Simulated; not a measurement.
# The cost of calculations on Cs4

Cs4 has 4 atoms, and is taken here as neutral and with spin multiplicity 5, which need not be its ground state. A run at the CCSD(T)/def2-TZVPP level (144 basis functions) took 2.1 min, on 4 threads of an Arm Neoverse V1, building on an earlier run.

Neighbour distances: Cs–Cs 5.51 to 5.79 Å. Single points, computed with an electronic-structure code. Settings: unrestricted; no search from other starts; core potential; started from an earlier run. Each one ran with 4 threads of an Arm Neoverse V1.

| Method | Basis | Energy (hartree) | Correlation energy (hartree) | Wall time | Notes |
| --- | --- | --- | --- | --- | --- |
| PBE | def2-TZVP (116 functions) | −80.59751 | – | 4.0 s |  |
| r²SCAN | def2-TZVP (116 functions) | −80.60691 | – | 9.5 s |  |
| B3LYP | def2-TZVP (116 functions) | −80.59729 | – | 5.5 s |  |
| HSE06 | def2-TZVP (116 functions) | −80.56315 | – | 4.8 s |  |
| ωB97X-V | def2-TZVP (116 functions) | −80.49607 | – | 56 s |  |
| B2PLYP | def2-TZVP (116 functions) | −80.24070 | – | 7.0 s | no frozen orbitals |
| MP2 | def2-TZVP (116 functions) | −79.84198 | −0.42784 | 1.2 s | no frozen orbitals |
| RPA@PBE | def2-TZVP (116 functions) | −80.07553 | −0.67568 | 5.5 s | no frozen orbitals |
| CCSD(T) | def2-TZVPP (144 functions) | −80.05740 | −0.64326 | 2.1 min | no frozen orbitals |

No ratio to PBE/def2-TZVP is drawn for the higher levels, because of different settings or a start from an earlier run.

The CCSD(T)/def2-TZVPP run was launched with `dft run in.yaml --threads 4 --pin off --events-out ev --progress --plain --max-ram 3916MiB`.

Each time is the wall time of a single run on a host shared with other jobs, which makes it rough. The times of the program are those of a development build of December 2026. The results hold for the settings shown, and need not be converged.
